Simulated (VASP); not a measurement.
TiBAsS2 at 3 levels of theory: results, times and hardware

The system is an interface cell of composition TiBAsS2. A run at the HSE06 level (5 atoms, 6×6×1 k mesh) took 52 min in VASP, with 1 MPI rank on an Intel Xeon.

Cell: 5 atoms, edges of 3.387, 3.387 and 21.060 Å, angles of 90°, 90° and 120°. Single points with forces and stress, computed with VASP 6.6.1. Settings: no spin polarisation.

Method        Basis                          k mesh   Gap (eV)  Largest force (eV/Å)  Wall time  Hardware
PBE           PAW (As, B, S, Ti_sv), 420 eV  12×12×1  none      0.195                 96 s       1 MPI rank, Intel Xeon
r²SCAN+rVV10  PAW (As, B, S, Ti_sv), 460 eV  12×12×1  none      0.017                 18 min     1 MPI rank, Intel Xeon Platinum 8259CL (Cascade Lake)
HSE06         PAW (As, B, S, Ti_sv), 420 eV  6×6×1    0.08      0.254                 52 min     1 MPI rank, Intel Xeon

No ratio to PBE is drawn for r²SCAN+rVV10 or HSE06, since the runs differ in hardware or settings. The times of r²SCAN+rVV10 and HSE06 include a first step with PBE, which took 2.6 min and 59 s.

Each step of the HSE06 run was launched with:
    mpirun -np 1 vasp_std > vasp.out

Times are wall-clock times, each measured once on a shared host, where other jobs can slow it. Gaps lie between the cell's highest filled and lowest empty level on the k mesh. The results hold for the settings shown, and need not be converged.
